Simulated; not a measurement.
# What HF and r²SCAN cost for CH4InSi

CH4InSi has 7 atoms, and is taken here as neutral and with spin multiplicity 2. A run at the r²SCAN-D4/def2-SVP level (78 basis functions) took 6.0 s, on 1 thread of an Intel Xeon Platinum 8259CL (Cascade Lake). Every run below took under ten seconds.

Neighbour distances include: In–Si 3.10 Å, In–C 2.66 Å, Si–C 1.83 Å, In–H 2.14 Å. Single points, run with an electronic-structure code. Settings: unrestricted. Each one ran with 1 thread of an Intel Xeon Platinum 8259CL (Cascade Lake).

| Method | Basis | Energy (hartree) | Wall time | Notes |
| --- | --- | --- | --- | --- |
| r²SCAN-D4 | def2-SVP (78 functions) | −519.89404 | 6.0 s | no search from other starts; core potential |
| HF | STO-3G (45 functions) | −6007.99953 | 6.6 s |  |

No ratio is drawn from the two times, since the runs differ in settings. ⟨S²⟩ of the unrestricted determinant reaches 0.92, against 0.75 for a pure spin state.

The r²SCAN-D4/def2-SVP run was launched with `dft run input.yaml --threads 1 --pin off --max-ram 2610MiB --events-out events.jsonl --progress --plain --runs-dir runs`.

Times are wall-clock times, each measured once on a host shared with other jobs, which makes it rough. The times of the program are those of a development build of December 2026. Unless noted, its times include a search for a lower state from other starts. The results hold for the settings shown, and need not be converged.
